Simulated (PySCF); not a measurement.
# What KT2 and PBE0 cost for C4H9BO2

C4H9BO2 has 16 atoms, and is taken here as neutral and with spin multiplicity 1. An NMR calculation at the PBE0/pcSseg-1 level (164 basis functions) finished in 26 s in PySCF, on 1 thread of an Arm Neoverse V1.

Neighbour distances include: C–O 1.27 Å, B–O 1.61 Å, C–C 1.48 Å, B–C 1.58 to 1.96 Å. NMR calculations, computed with PySCF 2.14.0 (with in-house routines). Settings: pcSseg-1 (164 functions); density fitting. Hardware for each run: 1 thread of an Arm Neoverse V1.

| Method | Mean C shielding (ppm) | Mean H shielding (ppm) | HOMO–LUMO gap (eV) | Wall time | Notes |
| --- | --- | --- | --- | --- | --- |
| KT2 | 131.2 | 30.41 | 5.54 | 27 s |  |
| PBE0 | 128.5 | 30.46 | 7.86 | 26 s | also field gradients and fields on a grid |

No cost ratio is given, since the runs differ in settings.

Times are wall-clock times, each measured once on a host shared with other jobs, which makes it rough. Results belong to these settings; their convergence is not shown here.
